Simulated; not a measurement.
# How long does PBE0 take for H5O3?

H5O3 has 8 atoms, and is taken here with a charge of +1 and with spin multiplicity 1. A geometry optimisation at the PBE0-D4/def2-TZVPD level (165 basis functions) needed 28 s, on 1 thread of an Arm Neoverse V2.

Neighbour distances at the start: O–O 1.45 Å, O–H 0.98 to 1.17 Å. No bond of normal length joins H3O and H2O2, which come within 1.27 Å. Geometry optimisations, computed with an electronic-structure code. Settings: def2-TZVPD (165 functions).
- PBE-D4: 64 s on 1 thread of an Arm Neoverse N1; energy −228.17567 hartree
- PBE0-D4: 28 s on 1 thread of an Arm Neoverse V2; energy −228.16631 hartree

No ratio is drawn from the two times, since the runs differ in hardware.

The PBE0-D4 run was launched with `dft run input.yaml --threads 1 --pin off --max-ram 2560MiB --backend cpu --events-out ev --progress --plain --runs-dir out`.

Times are wall-clock times, each measured once on a shared host, where other jobs can slow it. The program was a development build of December 2026, and later builds may differ in speed. Unless noted, its times include a search for a lower state from other starts. Results belong to these settings; their convergence is not shown here.
